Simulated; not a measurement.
# The cost of calculations on NaVS2

The system is a crystal of composition NaVS2. A relaxation at fixed volume at the r²SCAN-D3(BJ)-ATM level (4 atoms, 8×8×8 k mesh) finished in 73 s, on 4 threads of an Arm Neoverse V1, building on an earlier run.

Starting cell: 4 atoms, space group R3m, edges of 7.114 Å, angles of 27.5°, 16.98 Å³ per atom. Relaxations at fixed volume, computed with an electronic-structure code. Further output: populations. Settings: an 8×8×8 k mesh; spin-polarised; started from an earlier run. Each one ran with 4 threads of an Arm Neoverse V1.
- PBE-D3(BJ) (plane waves to 420 eV with PAW): 16 s; no gap, net moment 0.33 μB
- revPBE-D4 (plane waves to 420 eV with PAW): 20 s; no gap, net moment 0.33 μB
- r²SCAN-D3(BJ)-ATM (plane waves to 500 eV with PAW): 73 s; no gap, net moment 2.00 μB

No ratio to PBE-D3(BJ) is drawn for r²SCAN-D3(BJ)-ATM, since the runs differ in settings.

The r²SCAN-D3(BJ)-ATM run was launched with `dft run input.yaml --threads 4 --pin off --max-ram 8192MiB --backend cpu --events-out ev --progress --plain --runs-dir out`.

Each time is the wall time of a single run on a host shared with other jobs, which makes it rough. The program was a development build of December 2026, and later builds may differ in speed. With spin, its times can include a search for a lower state. Results belong to these settings; their convergence is not shown here.
